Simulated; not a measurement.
# C2H5FO3: results and run times by method

C2H5FO3 (SMILES COC(O)(O)F) has 11 atoms, and is taken here as neutral and with spin multiplicity 1. A run at the CCSD(T)/def2-SVP level (109 basis functions) needed 27 s, on 2 threads of an Intel Xeon at 2.5 GHz (Skylake/Cascade Lake). Every run below took under a minute.

Neighbour distances: C–F 1.36 Å, C–O 1.36 to 1.41 Å, O–H 0.96 Å, C–H 1.10 Å. Single points, run with an electronic-structure code. Each run used 2 threads of an Intel Xeon at 2.5 GHz (Skylake/Cascade Lake).

| Method | Basis | Energy (hartree) | Correlation energy (hartree) | Wall time | Notes |
| --- | --- | --- | --- | --- | --- |
| MP2 | def2-TZVPP (256 functions) | −404.15595 | −1.29528 | 17 s | 6 frozen orbitals |
| CCSD(T) | def2-SVP (109 functions) | −403.44123 | −1.06892 | 27 s | 6 frozen orbitals |

No ratio is drawn from the two times, since the runs differ in settings.

Another geometry was used too. Neighbour distances: C–F 1.43 Å, C–O 1.35 to 1.43 Å, O–H 0.97 Å, C–H 1.09 Å. Single point, computed with an electronic-structure code. Settings: def2-SVP (109 functions); no search from other starts. r²SCAN-D4 took 2.9 s on 2 threads of an Intel Xeon at 2.5 GHz (Skylake/Cascade Lake). Result: energy −404.24038 hartree.

The CCSD(T)/def2-SVP run was launched with `dft run input.yaml --threads 2 --pin off --max-ram 4350MiB --events-out events.jsonl --progress --plain --runs-dir runs`.

Each time is the wall time of a single run on a shared host, where other jobs can slow it. The program was a development build of December 2026, and later builds may differ in speed. Unless noted, its times include a search for a lower state from other starts. The results hold for the settings shown, and need not be converged.
